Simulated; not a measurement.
# How long does r²SCAN take for C2H11FGeSi2?

C2H11FGeSi2 (SMILES CC(F)[SiH2][GeH2][SiH3]) has 17 atoms, and is taken here as neutral and with spin multiplicity 1. A run at the r²SCAN-D4/def2-SVP level (165 basis functions) needed 2.8 s, on 4 threads of an Arm Neoverse V1. Every run below took under ten seconds.

Neighbour distances include: Ge–Si 2.34 to 2.35 Å, Si–C 1.92 Å, C–F 1.40 Å, C–C 1.52 Å. Single points, run with an electronic-structure code. Each one ran with 4 threads of an Arm Neoverse V1.
- r²SCAN-D4 (def2-SVP, 165 functions; no search from other starts): 2.8 s; energy −2837.91846 hartree
- HF (STO-3G, 62 functions): 0.32 s; energy −2802.27245 hartree

No cost ratio is given, since the runs differ in settings.

The r²SCAN-D4/def2-SVP run was launched with `dft run input.yaml --threads 4 --pin off --max-ram 7830MiB --events-out events.jsonl --progress --plain --runs-dir runs`.

Times are wall-clock times, each measured once on a host shared with other jobs, which makes it rough. The times of the program are those of a development build of December 2026. Unless noted, its times include a search for a lower state from other starts. Results belong to these settings; their convergence is not shown here.
